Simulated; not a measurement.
# Timings for CoSi4: PBE, RPA@PBE and more

CoSi4 has 5 atoms, and is taken here as neutral and with spin multiplicity 2. A run at the RPA@PBE/def2-TZVP level (193 basis functions) needed 11 s, on 4 threads of an Arm Neoverse V2, building on an earlier run. Every run below took under five minutes.

Neighbour distances: Co–Si 2.31 to 2.70 Å, Si–Si 2.35 to 2.72 Å. Single points, computed with an electronic-structure code. Settings: unrestricted; no search from other starts. Hardware for each run: 4 threads of an Arm Neoverse V2.

| Method | Basis | Energy (hartree) | Correlation energy (hartree) | Dipole (D) | Wall time | Notes |
| --- | --- | --- | --- | --- | --- | --- |
| PBE-D4 | def2-TZVP (193 functions) | −2539.97857 | – | – | 8.5 s | started from an earlier run |
| r²SCAN-D4 | def2-TZVP (193 functions) | −2540.63618 | – | – | 38 s | started from an earlier run |
| HF | STO-3G (54 functions) | −2508.64943 | – | – | 2.3 s |  |
| PBE0-D4 | def2-TZVP (193 functions) | −2540.02777 | – | – | 28 s | started from an earlier run |
| ωB97M-V | def2-TZVP (193 functions) | −2540.56226 | – | 2.27 | 2.2 min | started from an earlier run; also forces |
| PBE-QIDH | def2-TZVP (193 functions) | −2539.45065 | – | – | 25 s | 25 frozen orbitals; started from an earlier run |
| MP2 | def2-TZVP (193 functions) | −2537.94226 | −0.93132 | – | 14 s | 25 frozen orbitals; started from an earlier run |
| RPA@PBE | def2-TZVP (193 functions) | −2538.41402 | −1.69496 | – | 11 s | 25 frozen orbitals; started from an earlier run |

No ratio to PBE-D4/def2-TZVP is drawn for the higher levels, because of different settings or a start from an earlier run. ⟨S²⟩ of the unrestricted determinant reaches 3.45, against 0.75 for a pure spin state.

The RPA@PBE/def2-TZVP run was launched with `dft run in.yaml --threads 4 --pin off --events-out ev --progress --plain --max-ram 4787MiB`.

Each time is the wall time of a single run on a shared host, where other jobs can slow it. The program was a development build of December 2026, and later builds may differ in speed. Results belong to these settings; their convergence is not shown here.
